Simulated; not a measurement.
# Timings for C8H10O2S: PBEsol and B97

C8H10O2S has 21 atoms, and is taken here with a charge of +1 and with spin multiplicity 2. A run at the B97/def2-TZVP level (407 basis functions) took 22 s, on one NVIDIA H100 GPU and 4 threads of an AMD EPYC 7R13 (Zen 3).

Neighbour distances: S–O 1.44 Å, C–S 1.77 to 1.79 Å, C–C 1.38 to 1.49 Å, C–H 1.08 to 1.09 Å. Single point with forces, run with an electronic-structure code. Settings: def2-TZVP (407 functions); unrestricted. B97 took 22 s on one NVIDIA H100 GPU and 4 threads of an AMD EPYC 7R13 (Zen 3). Result: energy −859.15039 hartree.

Another geometry was used too. Neighbour distances: S–O 1.80 Å, C–S 2.21 to 2.24 Å, C–C 1.73 to 1.87 Å. No bond of normal length joins its 11 pieces, which come within 1.35 Å. The geometry need not be a minimum. Single point, computed with an electronic-structure code. Settings: 6-31++G** (262 functions); unrestricted. PBEsol-D3(BJ) took 49 s on 4 threads of an AMD EPYC 7R13 (Zen 3). Result: energy −855.19721 hartree.

The B97/def2-TZVP run was launched with `dft run in.yaml --threads 4 --pin off --events-out ev --progress --plain --max-ram 66560MiB --backend cuda --devices 0, --max-vram 37GiB`.

Times are wall-clock times, each measured once on a shared host, where other jobs can slow it. Other jobs may have used the GPU too. The program was a development build of December 2026, and later builds may differ in speed. Unless noted, its times include a search for a lower state from other starts. The results hold for the settings shown, and need not be converged.
